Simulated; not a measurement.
The cost of calculations on AgSiSF2

The system is a crystal of composition AgSiSF2. A run at the r²SCAN level (5 atoms, 8×6×6 k mesh) needed 23 s, on 1 thread of an Intel Xeon 6975P-C (Granite Rapids). Every run below took under five minutes.

Starting cell: 5 atoms, space group Pmm2, edges of 3.743, 5.249 and 5.207 Å, angles of 90°, 20.46 Å³ per atom. Relaxation of cell and atoms, computed with an electronic-structure code. Settings: plane waves to 420 eV with PAW; an 8×6×6 k mesh; no spin polarisation. PBE took 3.5 min on 1 thread of an Intel Xeon 6975P-C (Granite Rapids). Result: relaxed volume 21.50 Å³/atom, no gap.

Another cell: 5 atoms, space group Pmm2, edges of 4.131, 5.057 and 5.145 Å, angles of 90°, 21.50 Å³ per atom. Single point with forces and stress, run with an electronic-structure code. Settings: plane waves to 500 eV with PAW; an 8×6×6 k mesh; no spin polarisation. r²SCAN took 23 s on 1 thread of an Intel Xeon 6975P-C (Granite Rapids). Result: no gap, pressure −2.2 GPa, largest force 0.516 eV/Å.

The forces show that the atoms are well away from equilibrium.

The r²SCAN run was launched with:
    dft run input.yaml --threads 1 --pin off --max-ram 2560MiB --backend cpu --events-out ev --progress --plain --runs-dir out

Times are wall-clock times, each measured once on a host shared with other jobs, which makes it rough. The program was a development build of December 2026, and later builds may differ in speed. The results hold for the settings shown, and need not be converged.
